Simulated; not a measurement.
# The cost of calculations on AlPN

AlPN has 3 atoms, and is taken here as neutral and with spin multiplicity 6, which need not be its ground state. A run at the CCSD(T)/def2-QZVPP level (197 basis functions) needed 3.2 min, on 4 threads of an Arm Neoverse V2. Every run below took under five minutes.

Neighbour distances: Al–P 2.36 Å, P–N 1.69 Å, Al–N 1.76 Å. Single points, computed with an electronic-structure code. Settings: unrestricted.

| Method | Basis | Energy (hartree) | Correlation energy (hartree) | Dipole (D) | Wall time | Hardware | Notes |
| --- | --- | --- | --- | --- | --- | --- | --- |
| PBE | cc-pVDZ (50 functions) | −637.91535 | – | – | 9.0 s | 1 thread, Arm Neoverse V1 |  |
| r²SCAN | cc-pVDZ (50 functions) | −638.19866 | – | 0.47 | 14 s | 1 thread, Arm Neoverse V1 | also forces |
| HF | cc-pVDZ (50 functions) | −636.92828 | – | – | 1.5 s | 1 thread, Arm Neoverse V1 |  |
| B3LYP | cc-pVDZ (50 functions) | −638.30010 | – | – | 4.9 s | 1 thread, Arm Neoverse V1 |  |
| BHLYP | cc-pVDZ (50 functions) | −638.24500 | – | – | 6.5 s | 1 thread, Arm Neoverse V1 |  |
| CAM-B3LYP | cc-pVDZ (50 functions) | −638.24888 | – | – | 6.0 s | 1 thread, Arm Neoverse V1 |  |
| B2PLYP | cc-pVDZ (50 functions) | −637.96705 | – | – | 7.5 s | 1 thread, Arm Neoverse V1 | 11 frozen orbitals |
| MP2 | def2-mTZVP (63 functions) | −637.18521 | −0.23270 | – | 4.3 s | 1 thread, Arm Neoverse V1 | 11 frozen orbitals; also forces |
| RPA@PBE | cc-pVDZ (50 functions) | −637.32694 | −0.42399 | – | 14 s | 1 thread, Arm Neoverse V1 | 11 frozen orbitals |
| CCSD(T) | cc-pVDZ (50 functions) | −637.19686 | −0.26858 | – | 12 s | 1 thread, Arm Neoverse V1 | 11 frozen orbitals; also forces |
| CCSD(T) | def2-TZVPP (115 functions) | −637.31207 | −0.33833 | – | 14 s | 1 × NVIDIA H100 + 2 threads, AMD EPYC 7R13 (Zen 3) | 11 frozen orbitals |
| CCSD(T) | def2-QZVPP (197 functions) | −637.35483 | −0.36117 | – | 3.2 min | 4 threads, Arm Neoverse V2 | 11 frozen orbitals |
| CCSDT(Q) | cc-pVDZ (50 functions) | −637.19906 | −0.27078 | – | 51 s | 1 thread, Arm Neoverse V1 | 11 frozen orbitals |

No ratio to PBE/cc-pVDZ is drawn for the higher levels, because of different hardware or settings or searches for a lower state. CCSDT(Q)/cc-pVDZ lies 2.20 millihartree below CCSD(T)/cc-pVDZ.

The CCSD(T)/def2-QZVPP run was launched with `dft run in.yaml --threads 4 --pin off --events-out ev --progress --plain --max-ram 9574MiB`.

Times are wall-clock times, each measured once on a shared host, where other jobs can slow it. Other jobs may have used the GPU too. The program was a development build of December 2026, and later builds may differ in speed. Unless noted, its times include a search for a lower state from other starts. Results belong to these settings; their convergence is not shown here.
